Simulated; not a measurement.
# What LDA and HSE06 cost for B17SiO27

The system is a supercell of composition B17SiO27 with a charge of +1 per cell. A run at the HSE06 level (45 atoms, 1×1×1 shifted k mesh) finished in 23 s, on 8 threads of an Arm Neoverse V1, building on an earlier run. Every run below took under a minute.

Cell: 45 atoms, edges of 7.531, 7.531 and 8.366 Å, angles of 90°, 90° and 120°, 9.13 Å³ per atom. Single points with forces, run with an electronic-structure code. Settings: a 1×1×1 shifted k mesh; no spin polarisation. Each one ran with 8 threads of an Arm Neoverse V1.
- LDA (plane waves to 420 eV with PAW (an earlier set)): 2.6 s; gap 6.23 eV, largest force 0.341 eV/Å
- r²SCAN (plane waves to 500 eV with PAW (an earlier set)): 4.4 s; gap 7.29 eV, largest force 0.325 eV/Å
- HSE06 (plane waves to 420 eV with PAW (an earlier set); started from an earlier run; also populations and analysis of states): 23 s; gap 8.39 eV, largest force 0.469 eV/Å

No ratio to LDA is drawn for r²SCAN or HSE06, since the runs differ in settings. The gap is 2.16 eV wider with HSE06 than with LDA.

The HSE06 run was launched with `dft run input.yaml --threads 8 --pin off --max-ram 19783MiB --backend cpu --events-out ev --progress --plain --runs-dir out`.

Times are wall-clock times, each measured once on a host shared with other jobs, which makes it rough. The program was a development build of December 2026, and later builds may differ in speed. Gaps lie between the cell's highest filled and lowest empty level on the k mesh. The 1×1×1 mesh is coarse, and a denser one would cost more. Results belong to these settings; their convergence is not shown here.
